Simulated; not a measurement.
# Timings for BPNH7: PBE, CCSD(T) and more

BPNH7 has 10 atoms, and is taken here as neutral and with spin multiplicity 1. A run at the CCSD(T)/def2-TZVPP level (202 basis functions) took 50 s, on 2 threads of an Arm Neoverse V1. Every run below took under a minute.

Neighbour distances: B–N 1.39 Å, P–H 1.42 Å, N–H 1.01 Å, B–H 1.20 Å. No bond of normal length joins BNH4 and PH3, which come within 3.33 Å. Single points, computed with an electronic-structure code. Hardware for each run: 2 threads of an Arm Neoverse V1.

| Method | Basis | Energy (hartree) | Correlation energy (hartree) | HOMO–LUMO gap (eV) | Wall time | Notes |
| --- | --- | --- | --- | --- | --- | --- |
| LDA | def2-TZVPP (202 functions) | −423.15070 | – | – | 1.1 s |  |
| PBE-D4 | def2-TZVPP (202 functions) | −424.94049 | – | – | 1.9 s |  |
| B97M-V | def2-TZVPP (202 functions) | −425.13432 | – | – | 9.5 s |  |
| r²SCAN-D4 | def2-TZVPP (202 functions) | −425.14034 | – | – | 3.7 s |  |
| HF | STO-3G (26 functions) | −419.09686 | – | – | 0.10 s |  |
| B3LYP-D4 | def2-TZVPP (202 functions) | −425.26781 | – | – | 2.7 s |  |
| PBE0-D4 | def2-TZVPP (202 functions) | −424.98627 | – | 7.83 | 2.3 s |  |
| ωB97M-V | def2-TZVPP (202 functions) | −425.14307 | – | – | 8.5 s |  |
| PBE-QIDH | def2-TZVPP (202 functions) | −424.88561 | – | – | 4.7 s | 7 frozen orbitals |
| MP2 | def2-QZVPP (394 functions) | −424.56130 | −0.53545 | – | 17 s | 7 frozen orbitals |
| RPA@PBE | def2-TZVPP (202 functions) | −424.87861 | −0.90258 | – | 4.4 s | 7 frozen orbitals |
| CCSD(T) | def2-TZVPP (202 functions) | −424.58235 | −0.57085 | – | 50 s | 7 frozen orbitals |

At the same numerical settings on the same kind of machine, PBE-QIDH/def2-TZVPP took about 2.5 times as long as PBE-D4/def2-TZVPP, RPA@PBE/def2-TZVPP about 2.3 times and CCSD(T)/def2-TZVPP about 26 times. No ratio to PBE-D4/def2-TZVPP is drawn for MP2/def2-QZVPP, since the runs differ in settings.

The CCSD(T)/def2-TZVPP run was launched with `dft run in.yaml --threads 2 --pin off --events-out ev --progress --plain --max-ram 4352MiB`.

Times are wall-clock times, each measured once on a host shared with other jobs, which makes it rough. The times of the program are those of a development build of December 2026. Unless noted, its times include a search for a lower state from other starts. The results hold for the settings shown, and need not be converged.
